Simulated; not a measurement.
# Timings for Sn31SbTe32: PBEsol and HSE06

The system is a supercell of composition Sn31SbTe32 with a charge of +1 per cell. A run at the HSE06 level (64 atoms, 1×1×1 shifted k mesh) took 61 s, on one NVIDIA GB200 GPU and 8 threads of an Arm Neoverse V2. Every run below took under five minutes.

Cell: 64 atoms, edges of 12.569 Å, angles of 90°, 31.03 Å³ per atom. Single point with forces, populations and analysis of states, computed with an electronic-structure code. Settings: plane waves to 420 eV with PAW; a 1×1×1 shifted k mesh; no spin polarisation; symmetry off. HSE06 took 61 s on one NVIDIA GB200 GPU and 8 threads of an Arm Neoverse V2. Result: largest force 0.133 eV/Å.

At one k point in this cell, the results of HSE06 may be off.

Starting cell: 64 atoms, edges of 12.569 Å, angles of 90°, 31.03 Å³ per atom. Its atoms' positions may differ from those above. Relaxation of the atoms, run with an electronic-structure code. Further output: populations. Settings: plane waves to 420 eV with PAW; a 1×1×1 shifted k mesh; no spin polarisation; symmetry off. PBEsol took 11 s on one NVIDIA GB200 GPU and 8 threads of an Arm Neoverse V2. Result: gap 0.63 eV.

The HSE06 run was launched with `dft run in.yaml --threads 8 --pin off --max-ram 118750MiB --runs-dir r --events-out ev --progress --plain --backend cuda --devices 0, --max-vram 170GiB`.

Each time is the wall time of a single run on a shared host, where other jobs can slow it. Other jobs may have used the GPU too. The times of the program are those of a development build of December 2026. Gaps lie between the cell's highest filled and lowest empty level on the k mesh. Results belong to these settings; their convergence is not shown here.
